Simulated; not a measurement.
# The cost of calculations on C4H7N2

C4H7N2 (SMILES C=[N+]1CC(=N)C1) has 13 atoms, and is taken here with a charge of +1 and with spin multiplicity 1. A run at the r²SCAN-D4/def2-SVP level (119 basis functions) took 2.6 s, on 2 threads of an Intel Xeon at 2.7 GHz. Every run below took under ten seconds.

Neighbour distances: C–N 1.23 to 1.45 Å, C–C 1.51 to 1.54 Å, N–H 1.01 Å, C–H 1.08 to 1.09 Å. Single points, computed with an electronic-structure code. Each run used 2 threads of an Intel Xeon at 2.7 GHz.

| Method | Basis | Energy (hartree) | Wall time | Notes |
| --- | --- | --- | --- | --- |
| r²SCAN-D4 | def2-SVP (119 functions) | −265.45920 | 2.6 s | no search from other starts |
| HF | STO-3G (37 functions) | −260.91514 | 0.48 s |  |

No ratio is drawn from the two times, since the runs differ in settings.

The r²SCAN-D4/def2-SVP run was launched with `dft run input.yaml --threads 2 --pin off --max-ram 4350MiB --events-out events.jsonl --progress --plain --runs-dir runs`.

Each time is the wall time of a single run on a host shared with other jobs, which makes it rough. The program was a development build of December 2026, and later builds may differ in speed. Unless noted, its times include a search for a lower state from other starts. The results hold for the settings shown, and need not be converged.
